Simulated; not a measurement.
# The cost of calculations on C6H5NO2

C6H5NO2 (SMILES N#CC1=C(O)C=C(O)C1) has 14 atoms, and is taken here as neutral and with spin multiplicity 1. A run at the CCSD(T)/def2-SVP level (151 basis functions) needed 1.8 min, on 2 threads of an Arm Neoverse V2.

Neighbour distances include: C–O 1.33 to 1.34 Å, C–N 1.17 Å, C–C 1.36 to 1.51 Å, O–H 0.97 Å. Single points, computed with an electronic-structure code. Each run used 2 threads of an Arm Neoverse V2.

| Method | Basis | Energy (hartree) | Correlation energy (hartree) | Wall time | Notes |
| --- | --- | --- | --- | --- | --- |
| MP2 | def2-TZVPP (349 functions) | −436.01708 | −1.59194 | 24 s | 9 frozen orbitals |
| CCSD(T) | def2-SVP (151 functions) | −435.30403 | −1.38271 | 1.8 min | 9 frozen orbitals |

No cost ratio is given, since the runs differ in settings.

Another geometry was used too. Neighbour distances include: C–O 1.34 Å, C–N 1.15 Å, C–C 1.35 to 1.50 Å, O–H 0.96 to 0.97 Å. Single point, computed with an electronic-structure code. Settings: def2-SVP (151 functions); no search from other starts. r²SCAN-D4 took 3.9 s on 2 threads of an Arm Neoverse V2. Result: energy −436.24526 hartree, HOMO–LUMO gap 3.48 eV.

The CCSD(T)/def2-SVP run was launched with `dft run input.yaml --threads 2 --pin off --max-ram 5220MiB --events-out events.jsonl --progress --plain --runs-dir runs`.

Each time is the wall time of a single run on a host shared with other jobs, which makes it rough. The times of the program are those of a development build of December 2026. Unless noted, its times include a search for a lower state from other starts. The results hold for the settings shown, and need not be converged.
